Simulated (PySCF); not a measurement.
# C10H10N2O: results and run times by method

C10H10N2O (SMILES COc1ccn(-c2ccccc2)n1) has 23 atoms, and is taken here as neutral and with spin multiplicity 1. An NMR calculation at the B3LYP/pcSseg-1 level (271 basis functions) took 99 s in PySCF, on 1 thread of an Intel Xeon Platinum 8259CL (Cascade Lake).

Neighbour distances include: C–O 1.34 to 1.41 Å, N–N 1.35 Å, C–N 1.32 to 1.39 Å, C–C 1.37 to 1.42 Å. NMR calculations, run with PySCF 2.14.0 (with in-house routines). Settings: pcSseg-1 (271 functions); density fitting. Hardware for each run: 1 thread of an Intel Xeon Platinum 8259CL (Cascade Lake).
- PBE: 2.7 min; mean C shielding 60.7 ppm, mean H shielding 25.20 ppm, HOMO–LUMO gap 3.56 eV
- B3LYP: 99 s; mean C shielding 57.0 ppm, mean H shielding 25.38 ppm, HOMO–LUMO gap 5.01 eV
- PBE0: 2.9 min; mean C shielding 62.7 ppm, mean H shielding 25.18 ppm, HOMO–LUMO gap 5.39 eV

On like hardware and at like settings, B3LYP took about 0.60 times as long as PBE. A ratio under one can come from fewer iterations or a quieter host. No ratio to PBE is drawn for PBE0, because of possibly different loads on the hosts. A busy host probably lengthened the run of PBE0.

Times are wall-clock times, each measured once on a host shared with other jobs, which makes it rough. Results belong to these settings; their convergence is not shown here.
